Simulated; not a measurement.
# C2H2O2S at 2 levels of theory: results, times and hardware

C2H2O2S has 7 atoms, and is taken here with a charge of −1 and with spin multiplicity 2. A run at the PBE0-DH/cc-pVTZ-DK level (182 basis functions) finished in 47 s, on 2 threads of an Arm Neoverse V1. Every run below took under a minute.

Neighbour distances: C–S 1.79 to 1.81 Å, C–O 1.18 to 1.43 Å, C–H 1.09 Å. Single points with forces, computed with an electronic-structure code. Settings: unrestricted. Each one ran with 2 threads of an Arm Neoverse V1.
- revPBE0-D4 (def2-TZVPD, 218 functions): 23 s; energy −625.97995 hartree
- PBE0-DH (cc-pVTZ-DK, 182 functions; 9 frozen orbitals): 47 s; energy −626.91622 hartree

No cost ratio is given, since the runs differ in settings.

The PBE0-DH/cc-pVTZ-DK run was launched with `dft run in.yaml --threads 2 --pin off --events-out ev --progress --plain --max-ram 4352MiB`.

Each time is the wall time of a single run on a shared host, where other jobs can slow it. The program was a development build of December 2026, and later builds may differ in speed. Unless noted, its times include a search for a lower state from other starts. Results belong to these settings; their convergence is not shown here.
